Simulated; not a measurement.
# C3O: results and run times by method

C3O (SMILES [C]=C=C=O) has 4 atoms, and is taken here as neutral and with spin multiplicity 1. A geometry optimisation at the CCSD/aug-cc-pV(T+d)Z level (184 basis functions) took 3.1 min, on 4 threads of an Arm Neoverse V2. Every run below took under five minutes.

Neighbour distances at the start: C–O 1.15 Å, C–C 1.27 to 1.30 Å. Geometry optimisations, computed with an electronic-structure code. Settings: aug-cc-pV(T+d)Z (184 functions).

| Method | Energy (hartree) | Correlation energy (hartree) | Dipole (D) | Wall time | Hardware | Notes |
| --- | --- | --- | --- | --- | --- | --- |
| PBE | −189.25206 | – | 2.35 | 4.1 s | 4 threads, Arm Neoverse V2 |  |
| r²SCAN | −189.36302 | – | 2.36 | 7.0 s | 4 threads, Arm Neoverse V2 |  |
| HF | −188.39658 | – | 2.25 | 4.6 s | 4 threads, Arm Neoverse V2 |  |
| B3LYP | −189.46786 | – | 2.27 | 40 s | 4 threads, Arm Neoverse V1 |  |
| PBE0 | −189.23866 | – | 2.33 | 5.4 s | 4 threads, Arm Neoverse V2 |  |
| B2PLYP | −189.33079 | – | – | 24 s | 4 threads, Arm Neoverse V2 | 4 frozen orbitals |
| MP2 | −189.05582 | −0.66431 | – | 13 s | 4 threads, Arm Neoverse V2 | 4 frozen orbitals |
| CCSD | −189.04986 | −0.65559 | – | 3.1 min | 4 threads, Arm Neoverse V2 | 4 frozen orbitals |

No ratio to PBE is drawn for the higher levels, because of different hardware or settings or possibly different numbers of steps. Some correlated runs don't start from the lowest Hartree–Fock determinant.

The CCSD run was launched with `dft run input.yaml --threads 4 --pin off --max-ram 6144MiB --backend cpu --events-out ev --progress --plain --runs-dir out`.

Times are wall-clock times, each measured once on a shared host, where other jobs can slow it. The program was a development build of December 2026, and later builds may differ in speed. Unless noted, its times include a search for a lower state from other starts. Results belong to these settings; their convergence is not shown here.
